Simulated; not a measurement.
# Si2H4Cl3F: results and run times by method

Si2H4Cl3F has 10 atoms, and is taken here as neutral and with spin multiplicity 1. A geometry optimisation at the B3LYP-D4/cc-pVDZ level (124 basis functions) needed 20 s, on 4 threads of an Arm Neoverse V1. Every run below took under five minutes.

Neighbour distances at the start: Si–Cl 2.05 to 2.06 Å, Si–F 1.61 Å, Si–H 1.47 to 1.50 Å. No bond of normal length joins SiCl3F and SiH4, which come within 2.12 Å. Geometry optimisation, run with an electronic-structure code. Settings: cc-pVDZ (124 functions). B3LYP-D4 took 20 s on 4 threads of an Arm Neoverse V1. Result: energy −2062.12751 hartree, dipole 0.66 D.

Neighbour distances at the start: Si–Cl 2.10 Å, Si–F 1.64 Å, Si–H 1.43 to 1.45 Å. No bond of normal length joins SiCl3F and SiH4, which come within 2.19 Å. Geometry optimisation, run with an electronic-structure code. Settings: STO-3G (54 functions); unrestricted. r²SCAN took 1.8 min on 2 threads of an Arm Neoverse V1. Result: energy −2038.70502 hartree, dipole 1.90 D.

The B3LYP-D4/cc-pVDZ run was launched with `dft run input.yaml --threads 4 --pin off --max-ram 5120MiB --backend cpu --events-out ev --progress --plain --runs-dir out`.

Times are wall-clock times, each measured once on a shared host, where other jobs can slow it. The program was a development build of December 2026, and later builds may differ in speed. Unless noted, its times include a search for a lower state from other starts. The results hold for the settings shown, and need not be converged.
